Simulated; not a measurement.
# What PBE and MP2 cost for W3Te5

W3Te5 has 8 atoms, and is taken here as neutral and with spin multiplicity 1. A run at the MP2/def2-SVP level (226 basis functions) took 33 s, on 4 threads of an Arm Neoverse V1, building on an earlier run. Every run below took under five minutes.

Neighbour distances: W–W 2.32 to 2.76 Å, W–Te 2.52 to 2.77 Å. Single points, run with an electronic-structure code. Settings: no search from other starts; core potential; started from an earlier run. Each run used 4 threads of an Arm Neoverse V1.

| Method | Basis | Energy (hartree) | Correlation energy (hartree) | HOMO–LUMO gap (eV) | Dipole (D) | Wall time | Notes |
| --- | --- | --- | --- | --- | --- | --- | --- |
| PBE-D4 | def2-TZVP (370 functions) | −1541.95643 | – | 0.89 | 3.04 | 20 s | also forces |
| revPBE-D4 | def2-TZVP (370 functions) | −1542.30252 | – | 0.91 | – | 20 s |  |
| r²SCAN-D4 | def2-TZVP (370 functions) | −1542.44327 | – | 1.15 | – | 40 s |  |
| LC-ωPBE | def2-TZVP (370 functions) | −1541.86717 | – | 6.14 | – | 38 s |  |
| PBE0-D4 | def2-TZVP (370 functions) | −1541.83997 | – | 2.34 | – | 60 s |  |
| MP2 | def2-SVP (226 functions) | −1536.19679 | −1.95699 | – | – | 33 s | 20 frozen orbitals |

No ratio to PBE-D4/def2-TZVP is drawn for the higher levels, since the runs differ in settings.

The MP2/def2-SVP run was launched with `dft run in.yaml --threads 4 --pin off --events-out ev --progress --plain --max-ram 6963MiB`.

Times are wall-clock times, each measured once on a host shared with other jobs, which makes it rough. The times of the program are those of a development build of December 2026. The results hold for the settings shown, and need not be converged.
